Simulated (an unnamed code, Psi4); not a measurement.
How long does CCSDT(Q) take for VH4?

VH4 has 5 atoms, and is taken here as neutral and with spin multiplicity 2. A run at the CCSDT(Q)/def2-SVP level (51 basis functions) needed 2.4 min in the unnamed code, on 1 thread of an Arm Neoverse V2.

Neighbour distances: V–H 1.72 Å. Single points, computed with the unnamed code. Settings: def2-SVP (51 functions). Each run used 1 thread of an Arm Neoverse V2.

Method    Energy (hartree)  Correlation energy (hartree)  Wall time  Notes
PBE       −945.88764        –                             18 s       unrestricted
revPBE    −946.03314        –                             15 s       unrestricted
B97M-V    −945.89273        –                             51 s       unrestricted
r²SCAN    −946.08981        –                             21 s       unrestricted; also forces
HF        −944.88830        –                             6.0 s      unrestricted
B3LYP     −946.14310        –                             15 s       unrestricted
PBE0      −945.88742        –                             16 s       unrestricted; also forces
ωB97M-V   −946.01330        –                             49 s       unrestricted; also forces
B2PLYP    −945.81238        –                             17 s       9 frozen orbitals; unrestricted
MP2       −945.02373        −0.13543                      10 s       9 frozen orbitals; unrestricted
RPA@PBE   −945.22262        −0.40494                      19 s       9 frozen orbitals; unrestricted
CCSD(T)   −945.09654        −0.23537                      37 s       9 frozen orbitals; restricted open-shell; also forces
CCSDT     −945.10089        −0.23972                      90 s       9 frozen orbitals; restricted open-shell
CCSDT(Q)  −945.09811        −0.23694                      2.4 min    9 frozen orbitals; restricted open-shell

No ratio to PBE is drawn for the higher levels, because of different settings or searches for a lower state. ⟨S²⟩ of the unrestricted determinant reaches 1.66, against 0.75 for a pure spin state. CCSDT(Q) lies 1.57 millihartree below CCSD(T). The T1 diagnostic reaches 0.064, so coupled cluster is less dependable here than usual.

Another geometry was used too. Neighbour distances: V–H 1.53 Å. Single points, run with Psi4 1.11. Settings: unrestricted. Each one ran with 1 thread of an Intel Xeon 6975P-C (Granite Rapids).

Method  Basis                       Energy (hartree)  Correlation energy (hartree)  Notes
HF      def2-TZVP (69 functions)    −945.00124        –                             also forces
M08-HX  aug-cc-pVDZ (95 functions)  −946.18987        –                             density fitting
B2PLYP  def2-TZVP (69 functions)    −946.03046        –                             5 frozen orbitals; density fitting for correlation
MP2     aug-cc-pVDZ (95 functions)  −949.65046        −0.18787                      9 frozen orbitals; sfX2C; density fitting; density fitting for correlation

No ratio to HF/def2-TZVP is drawn for M08-HX/aug-cc-pVDZ, B2PLYP/def2-TZVP or MP2/aug-cc-pVDZ, since the runs differ in settings. ⟨S²⟩ of the unrestricted determinant reaches 0.93, against 0.75 for a pure spin state.

The CCSDT(Q)/def2-SVP run was launched with:
    dft run in.yaml --threads 1 --pin off --events-out ev --progress --plain --max-ram 2393MiB

Each time is the wall time of a single run on a host shared with other jobs, which makes it rough. The unnamed code was a development build of December 2026, and later builds may differ in speed. Unless noted, its times include a search for a lower state from other starts. The results hold for the settings shown, and need not be converged.
